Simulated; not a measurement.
C4H7F: results and run times by method

C4H7F (SMILES [CH2+][C](C)CF) has 12 atoms, and is taken here with a charge of +1 and with spin multiplicity 2. A run at the r²SCAN-D4/def2-SVP level (105 basis functions) took 2.4 s, on 2 threads of an Intel Xeon at 2.7 GHz.

Neighbour distances: C–F 1.35 Å, C–C 1.38 to 1.48 Å, C–H 1.08 to 1.11 Å. Single points, run with an electronic-structure code. Settings: unrestricted. Hardware for each run: 2 threads of an Intel Xeon at 2.7 GHz.

Method     Basis                     Energy (hartree)  Wall time  Notes
r²SCAN-D4  def2-SVP (105 functions)  −255.78142        2.4 s      no search from other starts
HF         STO-3G (32 functions)     −251.43778        0.32 s

No ratio is drawn from the two times, since the runs differ in settings.

The r²SCAN-D4/def2-SVP run was launched with:
    dft run input.yaml --threads 2 --pin off --max-ram 4350MiB --events-out events.jsonl --progress --plain --runs-dir runs

Each time is the wall time of a single run on a shared host, where other jobs can slow it. The times of the program are those of a development build of December 2026. Unless noted, its times include a search for a lower state from other starts. The results hold for the settings shown, and need not be converged.
